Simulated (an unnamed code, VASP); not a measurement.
# What r²SCAN cost for TiAl

The system is a crystal of composition TiAl. A relaxation of cell and atoms at the r²SCAN level (2 atoms, 12×12×12 k mesh) needed 11 s in the unnamed code, on 1 thread of an AMD EPYC 9R45 (Zen 5).

Starting cell: 2 atoms, space group F-43m, edges of 4.257 Å, angles of 60°, 27.28 Å³ per atom. Relaxation of cell and atoms, computed with the unnamed code. Settings: plane waves to 500 eV with PAW; a 12×12×12 k mesh; no spin polarisation. r²SCAN took 11 s on 1 thread of an AMD EPYC 9R45 (Zen 5). Result: relaxed volume 27.53 Å³/atom, no gap.

Another cell: 2 atoms, space group F-43m, edges of 4.261 Å, angles of 60°, 27.35 Å³ per atom. Single point, run with VASP 6.6.1. Settings: plane waves to 520 eV with PAW (Al, Ti_sv); a 16×16×16 k mesh; no spin polarisation; PBE. Result: no gap, pressure 0.0 GPa.

The r²SCAN run was launched with `dft run input.yaml --threads 1 --pin off --max-ram 2560MiB --backend cpu --events-out ev --progress --plain --runs-dir out`.

Times are wall-clock times, each measured once on a host shared with other jobs, which makes it rough. The unnamed code was a development build of December 2026, and later builds may differ in speed. Results belong to these settings; their convergence is not shown here.
